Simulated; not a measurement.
# CBLiO: results and run times by method

CBLiO (SMILES [Li][B]=C=O) has 4 atoms, and is taken here as neutral and with spin multiplicity 3, which need not be its ground state. A run at the CCSD(T)/def2-TZVPP level (112 basis functions) took 16 s, on 1 thread of an Arm Neoverse V2. Every run below took under a minute.

Neighbour distances: C–O 1.19 Å, B–C 1.41 Å, Li–B 1.99 Å. Single points, run with an electronic-structure code. Settings: unrestricted. Each one ran with 1 thread of an Arm Neoverse V2.

| Method | Basis | Energy (hartree) | Wall time | Notes |
| --- | --- | --- | --- | --- |
| r²SCAN-D4 | def2-SVP (51 functions) | −145.41689 | 1.7 s | no search from other starts |
| HF | STO-3G (20 functions) | −142.84124 | 0.10 s |  |

No ratio is drawn from the two times, since the runs differ in settings.

Another geometry was used too. Neighbour distances: C–O 1.17 Å, B–C 1.44 Å, Li–B 2.08 Å. Single point, run with an electronic-structure code. Settings: def2-TZVPP (112 functions); unrestricted. CCSD(T) (3 frozen orbitals) took 16 s on 1 thread of an Arm Neoverse V2. Result: energy −145.35968 hartree, correlation energy −0.51173 hartree.

The CCSD(T)/def2-TZVPP run was launched with `dft run input.yaml --threads 1 --pin off --max-ram 2610MiB --events-out events.jsonl --progress --plain --runs-dir runs`.

Each time is the wall time of a single run on a shared host, where other jobs can slow it. The program was a development build of December 2026, and later builds may differ in speed. Unless noted, its times include a search for a lower state from other starts. Results belong to these settings; their convergence is not shown here.
